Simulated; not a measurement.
# The cost of calculations on VSi48C48

The system is a supercell of composition VSi48C48 with a charge of +4 per cell. A run at the HSE06 level (97 atoms, 1×1×1 shifted k mesh) needed 33 s, on one NVIDIA GB200 GPU and 8 threads of an Arm Neoverse V2.

Cell: 97 atoms, edges of 9.234, 10.663 and 10.076 Å, angles of 90°, 10.23 Å³ per atom. Single point with forces, populations and analysis of states, computed with an electronic-structure code. Settings: plane waves to 420 eV with PAW; a 1×1×1 shifted k mesh; spin-polarised; symmetry off. HSE06 took 33 s on one NVIDIA GB200 GPU and 8 threads of an Arm Neoverse V2. Result: largest force 0.492 eV/Å.

At one k point in this cell, the results of HSE06 may be off.

Starting cell: 97 atoms, edges of 9.234, 10.663 and 10.076 Å, angles of 90°, 10.23 Å³ per atom. Its atoms' positions may differ from those above. Relaxation of the atoms, run with an electronic-structure code. Further output: populations. Settings: plane waves to 420 eV with PAW; a 1×1×1 shifted k mesh; spin-polarised; symmetry off. PBEsol took 7.9 s on one NVIDIA GB200 GPU and 8 threads of an Arm Neoverse V2. Result: gap 0.36 eV, net moment 1.00 μB.

The HSE06 run was launched with `dft run in.yaml --threads 8 --pin off --max-ram 118750MiB --runs-dir r --events-out ev --progress --plain --backend cuda --devices 0, --max-vram 170GiB`.

Times are wall-clock times, each measured once on a shared host, where other jobs can slow it. Other jobs may have used the GPU too. The times of the program are those of a development build of December 2026. With spin, its times can include a search for a lower state. Gaps lie between the cell's highest filled and lowest empty level on the k mesh. Results belong to these settings; their convergence is not shown here.
